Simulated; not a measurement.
# CH4Al2S: results and run times by method

CH4Al2S has 8 atoms, and is taken here as neutral and with spin multiplicity 1. A run at the CCSD(T)/def2-TZVPP level (213 basis functions) finished in 62 s, on 2 threads of an Arm Neoverse V1. Every run below took under five minutes.

Neighbour distances include: Al–S 2.56 Å, Al–Al 2.63 Å, C–S 1.83 Å, Al–C 1.99 Å. Single points, computed with an electronic-structure code. Settings: def2-TZVPP (213 functions). Hardware for each run: 2 threads of an Arm Neoverse V1.
- PBE-D4: 3.0 s; energy −923.05478 hartree
- r²SCAN-D4: 6.5 s; energy −923.43301 hartree
- B3LYP-D4: 3.9 s; energy −923.61849 hartree
- PBE0-D4: 4.4 s; energy −923.13120 hartree, HOMO–LUMO gap 2.92 eV
- ωB97M-V: 14 s; energy −923.45787 hartree
- CCSD(T) (16 frozen orbitals): 62 s; energy −922.10305 hartree, correlation energy −0.57609 hartree

At the same numerical settings on the same kind of machine, r²SCAN-D4 took about 2.2 times as long as PBE-D4, ωB97M-V about 4.7 times and CCSD(T) about 21 times.

The CCSD(T) run was launched with `dft run in.yaml --threads 2 --pin off --events-out ev --progress --plain --max-ram 4352MiB`.

Each time is the wall time of a single run on a shared host, where other jobs can slow it. The program was a development build of December 2026, and later builds may differ in speed. Unless noted, its times include a search for a lower state from other starts. The results hold for the settings shown, and need not be converged.
